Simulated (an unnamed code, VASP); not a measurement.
# Timings for SbNO: PBE and r²SCAN

The system is a crystal of composition SbNO. A run at the r²SCAN level (6 atoms, 10×10×5 k mesh) needed 7.5 min in VASP, with 1 MPI rank on an Intel Xeon Platinum 8375C (Ice Lake).

Starting cell: 6 atoms, space group P4/nmm, edges of 3.547, 3.547 and 6.728 Å, angles of 90°, 14.11 Å³ per atom. Relaxation of cell and atoms, run with the unnamed code. Settings: plane waves to 420 eV with PAW; a 6×6×4 k mesh; no spin polarisation; PBE. Result: relaxed volume 10.86 Å³/atom, no gap.

Another cell: 6 atoms, space group P4/nmm, edges of 3.509, 3.509 and 6.432 Å, angles of 90°, 13.20 Å³ per atom. Single point with forces and stress, computed with VASP 6.6.1. Settings: plane waves to 660 eV with PAW (N, O, Sb); a 10×10×5 k mesh; no spin polarisation. r²SCAN took 7.5 min with 1 MPI rank on an Intel Xeon Platinum 8375C (Ice Lake). Result: no gap, pressure −0.6 GPa, largest force 1.664 eV/Å.

The forces show that the atoms are well away from equilibrium. The time of r²SCAN includes a first step with PBE, which took 2.1 min.

Each step of the r²SCAN run was launched with `mpirun -np 1 vasp_std > vasp.out`.

Times are wall-clock times, each measured once on a host shared with other jobs, which makes it rough. Results belong to these settings; their convergence is not shown here.
